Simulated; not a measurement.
# The cost of calculations on C4Ge3

C4Ge3 has 7 atoms, and is taken here as neutral and with spin multiplicity 1. A run at the CCSD(T)/def2-SVP level (152 basis functions) took 45 s, on 4 threads of an Arm Neoverse V2, building on an earlier run. Every run below took under a minute.

Neighbour distances: Ge–Ge 2.71 Å, Ge–C 2.03 to 2.29 Å, C–C 1.26 Å. Single points, computed with an electronic-structure code. Settings: no search from other starts. Hardware for each run: 4 threads of an Arm Neoverse V2.

| Method | Basis | Energy (hartree) | Correlation energy (hartree) | HOMO–LUMO gap (eV) | Dipole (D) | Wall time | Notes |
| --- | --- | --- | --- | --- | --- | --- | --- |
| LDA | def2-TZVP (268 functions) | −6372.51261 | – | 2.33 | – | 2.4 s | started from an earlier run |
| PBE-D4 | def2-TZVP (268 functions) | −6382.23887 | – | 2.37 | 0.84 | 4.8 s | started from an earlier run; also forces |
| r²SCAN-D4 | def2-TZVP (268 functions) | −6383.22748 | – | 2.65 | – | 9.5 s | started from an earlier run |
| HF | STO-3G (74 functions) | −6304.63367 | – | 10.06 | – | 0.50 s |  |
| PBE0-D4 | def2-TZVP (268 functions) | −6382.37985 | – | 4.25 | – | 11 s | started from an earlier run |
| B2PLYP | def2-TZVP (268 functions) | −6382.11901 | – | – | – | 14 s | 31 frozen orbitals; started from an earlier run |
| MP2 | def2-TZVP (268 functions) | −6378.76002 | −1.31544 | – | – | 11 s | 31 frozen orbitals; started from an earlier run |
| RPA@PBE | def2-TZVP (268 functions) | −6379.28332 | −1.94753 | – | – | 10 s | 31 frozen orbitals; started from an earlier run |
| CCSD(T) | def2-SVP (152 functions) | −6377.66175 | −1.19396 | – | – | 45 s | 31 frozen orbitals; started from an earlier run |

No ratio to PBE-D4/def2-TZVP is drawn for the higher levels, since the runs differ in settings.

The CCSD(T)/def2-SVP run was launched with `dft run in.yaml --threads 4 --pin off --events-out ev --progress --plain --max-ram 4787MiB`.

Each time is the wall time of a single run on a host shared with other jobs, which makes it rough. The times of the program are those of a development build of December 2026. The results hold for the settings shown, and need not be converged.
